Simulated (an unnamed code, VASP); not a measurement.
# The cost of calculations on Rb2SbF6

The system is a crystal of composition Rb2SbF6. A relaxation of cell and atoms at the r²SCAN level (9 atoms, 5×5×6 k mesh) finished in 1.7 min in the unnamed code, on 2 threads of an Arm Neoverse V2, building on an earlier run.

Starting cell: 9 atoms, space group P-3m1, edges of 5.959, 5.959 and 4.905 Å, angles of 90°, 90° and 120°, 16.76 Å³ per atom. Relaxation of cell and atoms, computed with the unnamed code. Further output: DOS, Bader charges, populations and fields on a grid. Settings: plane waves to 500 eV with PAW; a 5×5×6 k mesh; no spin polarisation; started from an earlier run. r²SCAN took 1.7 min on 2 threads of an Arm Neoverse V2. Result: relaxed volume 17.41 Å³/atom, no gap.

Another cell: 9 atoms, space group P-3m1, edges of 6.284, 6.284 and 4.997 Å, angles of 90°, 90° and 120°, 18.99 Å³ per atom. Single point with forces, stress and fields on a grid, run with VASP 6.6.1. Settings: plane waves to 520 eV with PAW (F, Rb_sv, Sb); a 5×5×6 k mesh; no spin polarisation; PBE. Result: no gap, pressure −0.5 GPa, largest force 0.069 eV/Å.

The r²SCAN run was launched with `dft run input.yaml --threads 2 --pin off --max-ram 2560MiB --backend cpu --events-out ev --progress --plain --runs-dir out`.

Each time is the wall time of a single run on a host shared with other jobs, which makes it rough. The times of the unnamed code are those of a development build of December 2026. The results hold for the settings shown, and need not be converged.
